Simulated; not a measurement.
# InGePH4: results and run times by method

InGePH4 has 7 atoms, and is taken here as neutral and with spin multiplicity 1. A run at the r²SCAN-D4/def2-SVP level (96 basis functions) finished in 2.0 s, on 2 threads of an Arm Neoverse V1. Every run below took under ten seconds.

Neighbour distances: In–Ge 3.01 Å, In–P 2.86 Å, Ge–P 2.33 Å, P–H 1.39 to 1.40 Å. No bond of normal length joins InGePH2, H and H, which come within 0.83 Å. Single points, computed with an electronic-structure code. Hardware for each run: 2 threads of an Arm Neoverse V1.

| Method | Basis | Energy (hartree) | Wall time | Notes |
| --- | --- | --- | --- | --- |
| r²SCAN-D4 | def2-SVP (96 functions) | −2610.49522 | 2.0 s | no search from other starts; core potential |
| HF | STO-3G (58 functions) | −8073.68894 | 0.64 s |  |

No ratio is drawn from the two times, since the runs differ in settings.

The r²SCAN-D4/def2-SVP run was launched with `dft run input.yaml --threads 2 --pin off --max-ram 4350MiB --events-out events.jsonl --progress --plain --runs-dir runs`.

Each time is the wall time of a single run on a host shared with other jobs, which makes it rough. The program was a development build of December 2026, and later builds may differ in speed. Unless noted, its times include a search for a lower state from other starts. Results belong to these settings; their convergence is not shown here.
